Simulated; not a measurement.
How long does r²SCAN take for NaSb?

The system is a crystal of composition NaSb. A relaxation of cell and atoms at the r²SCAN level (2 atoms, 6×6×6 k mesh) took 19 s, on 1 thread of a virtual AMD Turin (Zen 5). Every run below took under a minute.

Starting cell: 2 atoms, space group F-43m, edges of 4.468 Å, angles of 60°, 31.53 Å³ per atom. Relaxations of cell and atoms, computed with an electronic-structure code. Settings: a 6×6×6 k mesh; no spin polarisation.

Method  Basis        Relaxed volume (Å³/atom)  Gap (eV)  Wall time  Hardware
PBE     PAW, 420 eV  42.01                     none      7.2 s      1 thread, Intel Xeon 6975P-C (Granite Rapids)
r²SCAN  PAW, 500 eV  41.64                     none      19 s       1 thread, virtual AMD Turin (Zen 5)

No ratio is drawn from the two times, since the runs differ in hardware and settings.

The r²SCAN run was launched with:
    dft run input.yaml --threads 1 --pin off --max-ram 3072MiB --backend cpu --events-out ev --progress --plain --runs-dir out

Times are wall-clock times, each measured once on a host shared with other jobs, which makes it rough. The program was a development build of December 2026, and later builds may differ in speed. The results hold for the settings shown, and need not be converged.
